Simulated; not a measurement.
SnN2H3Cl: results and run times by method

SnN2H3Cl has 7 atoms, and is taken here as neutral and with spin multiplicity 1. A run at the r²SCAN-D4/def2-SVP level (87 basis functions) needed 4.5 s, on 1 thread of an AMD EPYC (Zen 3). Every run below took under ten seconds.

Neighbour distances: Sn–Cl 2.38 Å, N–N 1.10 Å, Sn–H 2.00 Å. No bond of normal length joins SnHCl, N2, H and H, which come within 0.80 Å. Single points, computed with an electronic-structure code. Each run used 1 thread of an AMD EPYC (Zen 3).

Method     Basis                    Energy (hartree)  HOMO–LUMO gap (eV)  Wall time  Notes
r²SCAN-D4  def2-SVP (87 functions)  −785.54973        1.95                4.5 s      no search from other starts; core potential
HF         STO-3G (49 functions)    −6527.03221       –                   1.9 s

No ratio is drawn from the two times, since the runs differ in settings.

The r²SCAN-D4/def2-SVP run was launched with:
    dft run input.yaml --threads 1 --pin off --max-ram 2610MiB --events-out events.jsonl --progress --plain --runs-dir runs

Each time is the wall time of a single run on a host shared with other jobs, which makes it rough. The program was a development build of December 2026, and later builds may differ in speed. Unless noted, its times include a search for a lower state from other starts. Results belong to these settings; their convergence is not shown here.
